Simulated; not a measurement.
# How long does CCSD(T) take for C3H4BeO?

C3H4BeO (SMILES C#C[CH2][Be][OH]) has 9 atoms, and is taken here as neutral and with spin multiplicity 1. A run at the CCSD(T)/def2-SVP level (85 basis functions) finished in 7.2 s, on 1 thread of an Arm Neoverse V1. Every run below took under a minute.

Neighbour distances include: C–C 1.22 to 1.45 Å, Be–O 1.40 Å, Be–C 1.69 Å, O–H 0.95 Å. Single points, computed with an electronic-structure code. Hardware for each run: 1 thread of an Arm Neoverse V1.
- PBE0 (def2-TZVPD, 209 functions; also forces): 9.9 s; energy −206.51581 hartree, HOMO–LUMO gap 6.60 eV, dipole 1.54 D
- MP2 (def2-TZVPP, 199 functions; 4 frozen orbitals): 4.8 s; energy −206.29727 hartree, correlation energy −0.78407 hartree
- CCSD(T) (def2-SVP, 85 functions; 4 frozen orbitals): 7.2 s; energy −205.92976 hartree, correlation energy −0.65907 hartree

No ratio to PBE0/def2-TZVPD is drawn for MP2/def2-TZVPP or CCSD(T)/def2-SVP, since the runs differ in settings.

Another geometry was used too. Neighbour distances include: C–C 1.20 to 1.44 Å, Be–O 1.37 Å, Be–C 1.74 Å, O–H 0.94 Å. Single point, run with an electronic-structure code. Settings: def2-SVP (85 functions); no search from other starts. r²SCAN-D4 took 2.4 s on 1 thread of an Arm Neoverse V1. Result: energy −206.40214 hartree.

The CCSD(T)/def2-SVP run was launched with `dft run input.yaml --threads 1 --pin off --max-ram 2610MiB --events-out events.jsonl --progress --plain --runs-dir runs`.

Times are wall-clock times, each measured once on a host shared with other jobs, which makes it rough. The program was a development build of December 2026, and later builds may differ in speed. Unless noted, its times include a search for a lower state from other starts. Results belong to these settings; their convergence is not shown here.
